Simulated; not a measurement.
# BGeSiH5 at 2 levels of theory: results, times and hardware

BGeSiH5 has 8 atoms, and is taken here as neutral and with spin multiplicity 1. A run at the r²SCAN-D4/def2-SVP level (89 basis functions) took 1.3 s, on 2 threads of an Arm Neoverse V2. Every run below took under ten seconds.

Neighbour distances include: B–Ge 2.20 Å, B–Si 1.89 Å, Ge–H 1.68 Å, Si–H 1.48 Å. Single points, run with an electronic-structure code. Hardware for each run: 2 threads of an Arm Neoverse V2.
- r²SCAN-D4 (def2-SVP, 89 functions; no search from other starts): 1.3 s; energy −2393.84406 hartree
- HF (STO-3G, 37 functions): 0.14 s; energy −2364.50240 hartree

No cost ratio is given, since the runs differ in settings.

The r²SCAN-D4/def2-SVP run was launched with `dft run input.yaml --threads 2 --pin off --max-ram 4350MiB --events-out events.jsonl --progress --plain --runs-dir runs`.

Times are wall-clock times, each measured once on a shared host, where other jobs can slow it. The times of the program are those of a development build of December 2026. Unless noted, its times include a search for a lower state from other starts. The results hold for the settings shown, and need not be converged.
